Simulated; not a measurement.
How long does CCSD(T) take for C6H5NO2?

C6H5NO2 (SMILES C=Cc1nc(C=O)co1) has 14 atoms, and is taken here as neutral and with spin multiplicity 1. A run at the CCSD(T)/def2-SVP level (151 basis functions) took 2.4 min, on 2 threads of an Intel Xeon at 2.5 GHz (Skylake/Cascade Lake). Every run below took under five minutes.

Neighbour distances: C–O 1.21 to 1.37 Å, C–N 1.30 to 1.38 Å, C–C 1.34 to 1.47 Å, C–H 1.09 to 1.12 Å. Single points, run with an electronic-structure code. Each one ran with 2 threads of an Intel Xeon at 2.5 GHz (Skylake/Cascade Lake).

Method   Basis                       Energy (hartree)  Correlation energy (hartree)  Wall time  Notes
MP2      def2-TZVPP (349 functions)  −436.00440        −1.58727                      63 s       9 frozen orbitals
CCSD(T)  def2-SVP (151 functions)    −435.30229        −1.38494                      2.4 min    9 frozen orbitals

No ratio is drawn from the two times, since the runs differ in settings.

Another geometry was used too. Neighbour distances: C–O 1.20 to 1.36 Å, C–N 1.30 to 1.37 Å, C–C 1.33 to 1.46 Å, C–H 1.07 to 1.10 Å. Single point, computed with an electronic-structure code. Settings: def2-SVP (151 functions); no search from other starts. r²SCAN-D4 took 6.3 s on 2 threads of an Intel Xeon at 2.5 GHz (Skylake/Cascade Lake). Result: energy −436.24265 hartree, HOMO–LUMO gap 3.66 eV.

The CCSD(T)/def2-SVP run was launched with:
    dft run input.yaml --threads 2 --pin off --max-ram 5220MiB --events-out events.jsonl --progress --plain --runs-dir runs

Each time is the wall time of a single run on a shared host, where other jobs can slow it. The program was a development build of December 2026, and later builds may differ in speed. Unless noted, its times include a search for a lower state from other starts. The results hold for the settings shown, and need not be converged.
